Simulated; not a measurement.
What PBE and B2PLYP cost for Al2B

Al2B has 3 atoms, and is taken here as neutral and with spin multiplicity 2. A run at the B2PLYP/def2-QZVPP level (197 basis functions) finished in 3.3 min, on 1 thread of an Arm Neoverse V1. Every run below took under five minutes.

Neighbour distances: Al–Al 2.73 Å, Al–B 2.01 Å. Single points, run with an electronic-structure code. Settings: def2-QZVPP (197 functions); unrestricted. Hardware for each run: 1 thread of an Arm Neoverse V1.

Method   Energy (hartree)  Wall time  Notes
BLYP     −509.53914        2.0 min
PBE      −509.22224        2.0 min
B97M-V   −509.41545        4.8 min
r²SCAN   −509.45510        4.0 min
HF       −508.36680        2.8 min
B3LYP    −509.56977        2.2 min
PBE0     −509.25968        99 s
ωB97M-V  −509.46764        4.3 min
B2PLYP   −509.25976        3.3 min    11 frozen orbitals

No ratio to PBE is drawn for the higher levels, because of searches for a lower state. ⟨S²⟩ of the unrestricted determinant reaches 2.06, against 0.75 for a pure spin state.

The B2PLYP run was launched with:
    dft run in.yaml --threads 1 --pin off --events-out ev --progress --plain --max-ram 2393MiB

Each time is the wall time of a single run on a host shared with other jobs, which makes it rough. The times of the program are those of a development build of December 2026. Unless noted, its times include a search for a lower state from other starts. Results belong to these settings; their convergence is not shown here.
